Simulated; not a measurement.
# RuH2 at 12 levels of theory: results, times and hardware

RuH2 has 3 atoms, and is taken here with a charge of +1 and with spin multiplicity 2. A run at the CCSD(T)/def2-QZVPP level (148 basis functions) needed 3.1 min, on one NVIDIA H100 GPU and 2 threads of an AMD EPYC 7R13 (Zen 3).

Neighbour distances: Ru–H 1.56 Å. Single points, computed with an electronic-structure code. Settings: core potential.

| Method | Basis | Energy (hartree) | Correlation energy (hartree) | Wall time | Hardware | Notes |
| --- | --- | --- | --- | --- | --- | --- |
| BLYP | def2-QZVPP (148 functions) | −95.67085 | – | 38 s | 1 × NVIDIA H100 + 2 threads, AMD EPYC 7R13 (Zen 3) | unrestricted |
| PBE | def2-QZVPP (148 functions) | −95.71238 | – | 33 s | 1 × NVIDIA H100 + 2 threads, AMD EPYC 7R13 (Zen 3) | unrestricted |
| B97M-V | def2-QZVPP (148 functions) | −95.68991 | – | 46 s | 1 × NVIDIA H100 + 2 threads, AMD EPYC 7R13 (Zen 3) | unrestricted |
| r²SCAN | def2-QZVPP (148 functions) | −95.73323 | – | 39 s | 1 × NVIDIA H100 + 2 threads, AMD EPYC 7R13 (Zen 3) | unrestricted |
| HF | def2-QZVPP (148 functions) | −94.93222 | – | 26 s | 1 thread, AMD EPYC 7R13 (Zen 3) | unrestricted |
| B3LYP | def2-QZVPP (148 functions) | −95.73081 | – | 13 s | 1 × NVIDIA H100 + 2 threads, AMD EPYC 7R13 (Zen 3) | unrestricted |
| PBE0 | def2-QZVPP (148 functions) | −95.67911 | – | 14 s | 1 × NVIDIA H100 + 2 threads, AMD EPYC 7R13 (Zen 3) | unrestricted |
| ωB97M-V | def2-QZVPP (148 functions) | −95.59240 | – | 29 s | 1 × NVIDIA H100 + 2 threads, AMD EPYC 7R13 (Zen 3) | unrestricted |
| B2PLYP | def2-QZVPP (148 functions) | −95.50745 | – | 24 s | 1 × NVIDIA H100 + 2 threads, AMD EPYC 7R13 (Zen 3) | 4 frozen orbitals; unrestricted |
| RPA@PBE | def2-SVP (41 functions) | −95.19143 | −0.31620 | 21 s | 1 thread, AMD EPYC | 4 frozen orbitals; unrestricted |
| CCSD(T) | def2-QZVPP (148 functions) | −95.21739 | −0.28517 | 3.1 min | 1 × NVIDIA H100 + 2 threads, AMD EPYC 7R13 (Zen 3) | 4 frozen orbitals; unrestricted |
| CCSDT(Q) | def2-SVP (41 functions) | −95.09726 | −0.21745 | 1.7 min | 1 thread, AMD EPYC | 4 frozen orbitals; restricted open-shell |

No ratio to PBE/def2-QZVPP is drawn for the higher levels, because of different hardware or settings or searches for a lower state. ⟨S²⟩ of the unrestricted determinant reaches 1.57, against 0.75 for a pure spin state. The T1 diagnostic reaches 0.051, so coupled cluster is less dependable here than usual.

The CCSD(T)/def2-QZVPP run was launched with `dft run in.yaml --threads 2 --pin off --events-out ev --progress --plain --max-ram 24576MiB --backend cuda --devices 0, --max-vram 18GiB`.

Times are wall-clock times, each measured once on a host shared with other jobs, which makes it rough. Other jobs may have used the GPU too. The program was a development build of December 2026, and later builds may differ in speed. Unless noted, its times include a search for a lower state from other starts. Results belong to these settings; their convergence is not shown here.
